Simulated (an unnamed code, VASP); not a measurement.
How long does HSE06 take for Cd7ZnO8?

The system is a crystal of composition Cd7ZnO8. A run at the HSE06 level (16 atoms, 4×4×4 k mesh) finished in 2.8 min in the unnamed code, on 4 threads of an Intel Xeon at 2.7 GHz.

Cell: 16 atoms, space group Fm-3m, edges of 6.567 Å, angles of 60°, 12.52 Å³ per atom. Single points with bands on a path, computed with the unnamed code. Settings: plane waves to 420 eV with PAW; a 4×4×4 k mesh; no spin polarisation. Each run used 4 threads of an Intel Xeon at 2.7 GHz.

Method  Gap (eV)  Pressure (GPa)  Wall time  Notes
PBEsol  none      0.0             7.3 s      also forces and stress
HSE06   0.91      –               2.8 min

No cost ratio is given, since the runs differ in settings. HSE06 gives a gap of 0.91 eV where PBEsol gives none.

Another cell: 16 atoms, space group Fm-3m, edges of 6.586 Å, angles of 60°, 12.62 Å³ per atom. Single points with bands on a path, run with VASP 6.6.1. Settings: plane waves to 520 eV with PAW (Cd, O, Zn). Hardware for each run: 4 MPI ranks on an Intel Xeon 6975P-C (Granite Rapids).

Method      k mesh  Gap (eV)  Pressure (GPa)  Largest force (eV/Å)  Notes
PBEsol+SOC  4×4×4   –         0.2             0.005                 noncollinear spin; also forces, stress and populations
TB-mBJ      6×6×6   1.40      –               –                     no spin polarisation

The HSE06 run was launched with:
    dft run input.yaml --threads 4 --pin off --max-ram 10240MiB --backend cpu --events-out ev --progress --plain --runs-dir out

Times are wall-clock times, each measured once on a host shared with other jobs, which makes it rough. The times of the unnamed code are those of a development build of December 2026. Gaps are read on the k mesh, which can miss the band edges. The results hold for the settings shown, and need not be converged.
